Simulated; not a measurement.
# NaNO2: results and run times by method

NaNO2 has 4 atoms, and is taken here as neutral and with spin multiplicity 1. A run at the CCSD(T)/def2-TZVPP level (125 basis functions) finished in 13 s, on 2 threads of an Intel Xeon at 2.7 GHz. Every run below took under a minute.

Neighbour distances: Na–O 2.21 Å, Na–N 2.61 Å, N–O 1.26 Å. Single points, computed with an electronic-structure code. Hardware for each run: 2 threads of an Intel Xeon at 2.7 GHz.
- PBE0 (def2-TZVPD, 152 functions; also forces): 2.3 s; energy −367.23336 hartree, HOMO–LUMO gap 4.69 eV, dipole 7.68 D
- CCSD(T) (def2-TZVPP, 125 functions; 4 frozen orbitals): 13 s; energy −366.94215 hartree, correlation energy −0.87857 hartree

No ratio is drawn from the two times, since the runs differ in settings.

Another geometry was used too. Neighbour distances: Na–O 1.98 Å, Na–N 2.31 Å, N–O 1.24 Å. Single point, run with an electronic-structure code. Settings: def2-SVP (57 functions); no search from other starts. r²SCAN-D4 took 0.85 s on 2 threads of an Intel Xeon at 2.7 GHz. Result: energy −367.10403 hartree.

The CCSD(T)/def2-TZVPP run was launched with `dft run input.yaml --threads 2 --pin off --max-ram 4350MiB --events-out events.jsonl --progress --plain --runs-dir runs`.

Each time is the wall time of a single run on a host shared with other jobs, which makes it rough. The times of the program are those of a development build of December 2026. Unless noted, its times include a search for a lower state from other starts. The results hold for the settings shown, and need not be converged.
